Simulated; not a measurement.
# What r²SCAN and CCSD(T) cost for C3H5NOS

C3H5NOS (SMILES C=NC(O)=CS) has 11 atoms, and is taken here as neutral and with spin multiplicity 1. A run at the CCSD(T)/def2-SVP level (113 basis functions) needed 28 s, on 2 threads of an Intel Xeon at 2.5 GHz (Skylake/Cascade Lake). Every run below took under a minute.

Neighbour distances include: C–S 1.75 Å, C–O 1.37 Å, C–N 1.28 to 1.37 Å, C–C 1.36 Å. Single points, computed with an electronic-structure code. Each run used 2 threads of an Intel Xeon at 2.5 GHz (Skylake/Cascade Lake).
- MP2 (def2-TZVPP, 267 functions; 10 frozen orbitals): 24 s; energy −644.50634 hartree, correlation energy −1.09496 hartree
- CCSD(T) (def2-SVP, 113 functions; 10 frozen orbitals): 28 s; energy −643.94241 hartree, correlation energy −0.95584 hartree

No cost ratio is given, since the runs differ in settings.

Another geometry was used too. Neighbour distances include: C–S 1.74 Å, C–O 1.37 Å, C–N 1.26 to 1.37 Å, C–C 1.35 Å. Single point, run with an electronic-structure code. Settings: def2-SVP (113 functions); no search from other starts. r²SCAN-D4 took 3.3 s on 2 threads of an Intel Xeon at 2.5 GHz (Skylake/Cascade Lake). Result: energy −644.97389 hartree, HOMO–LUMO gap 2.62 eV.

The CCSD(T)/def2-SVP run was launched with `dft run input.yaml --threads 2 --pin off --max-ram 5220MiB --events-out events.jsonl --progress --plain --runs-dir runs`.

Each time is the wall time of a single run on a shared host, where other jobs can slow it. The times of the program are those of a development build of December 2026. Unless noted, its times include a search for a lower state from other starts. Results belong to these settings; their convergence is not shown here.
